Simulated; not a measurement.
# How long does CCSD(T) take for VH2Cl2?

VH2Cl2 has 5 atoms, and is taken here with a charge of +1 and with spin multiplicity 1. A run at the CCSD(T)/def2-TZVPP level (176 basis functions) took 22 s, on 4 threads of an Intel Xeon Platinum 8488C (Sapphire Rapids), building on an earlier run.

Neighbour distances: V–Cl 2.13 Å, V–H 1.62 Å. Single points, computed with an electronic-structure code. Settings: no search from other starts; started from an earlier run. Each run used 4 threads of an Intel Xeon Platinum 8488C (Sapphire Rapids).
- PBE-D4 (def2-TZVP, 131 functions): 0.65 s; energy −1864.76356 hartree, HOMO–LUMO gap 2.37 eV
- r²SCAN-D4 (def2-TZVP, 131 functions): 1.5 s; energy −1865.25869 hartree, HOMO–LUMO gap 2.76 eV
- PBE0-D4 (def2-TZVP, 131 functions): 0.95 s; energy −1864.80246 hartree, HOMO–LUMO gap 4.88 eV
- CCSD(T) (def2-TZVPP, 176 functions; 15 frozen orbitals): 22 s; energy −1863.70509 hartree, correlation energy −1.02839 hartree

No ratio to PBE-D4/def2-TZVP is drawn for r²SCAN-D4/def2-TZVP, PBE0-D4/def2-TZVP or CCSD(T)/def2-TZVPP, because of different settings or a start from an earlier run.

The CCSD(T)/def2-TZVPP run was launched with `dft run in.yaml --threads 4 --pin off --events-out ev --progress --plain --max-ram 3916MiB`.

Times are wall-clock times, each measured once on a shared host, where other jobs can slow it. The program was a development build of December 2026, and later builds may differ in speed. Results belong to these settings; their convergence is not shown here.
